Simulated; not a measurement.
What r²SCAN and CCSD(T) cost for C5H4BNS

C5H4BNS (SMILES Bc1cc(C#N)cs1) has 12 atoms, and is taken here as neutral and with spin multiplicity 1. A run at the CCSD(T)/def2-SVP level (136 basis functions) finished in 42 s, on 2 threads of an Arm Neoverse V2. Every run below took under a minute.

Neighbour distances include: C–S 1.71 to 1.76 Å, C–N 1.17 Å, C–C 1.40 to 1.43 Å, B–C 1.53 Å. Single points, computed with an electronic-structure code. Each one ran with 2 threads of an Arm Neoverse V2.

Method   Basis                       Energy (hartree)  Correlation energy (hartree)  Wall time  Notes
MP2      def2-TZVPP (315 functions)  −669.64232        −1.23541                      16 s       12 frozen orbitals
CCSD(T)  def2-SVP (136 functions)    −669.06320        −1.09920                      42 s       12 frozen orbitals

No ratio is drawn from the two times, since the runs differ in settings.

Another geometry was used too. Neighbour distances include: C–S 1.70 to 1.75 Å, C–N 1.15 Å, C–C 1.38 to 1.41 Å, B–C 1.52 Å. Single point, run with an electronic-structure code. Settings: def2-SVP (136 functions); no search from other starts. r²SCAN-D4 took 3.3 s on 2 threads of an Arm Neoverse V2. Result: energy −670.18007 hartree, HOMO–LUMO gap 3.85 eV.

The CCSD(T)/def2-SVP run was launched with:
    dft run input.yaml --threads 2 --pin off --max-ram 5220MiB --events-out events.jsonl --progress --plain --runs-dir runs

Times are wall-clock times, each measured once on a shared host, where other jobs can slow it. The program was a development build of December 2026, and later builds may differ in speed. Unless noted, its times include a search for a lower state from other starts. The results hold for the settings shown, and need not be converged.
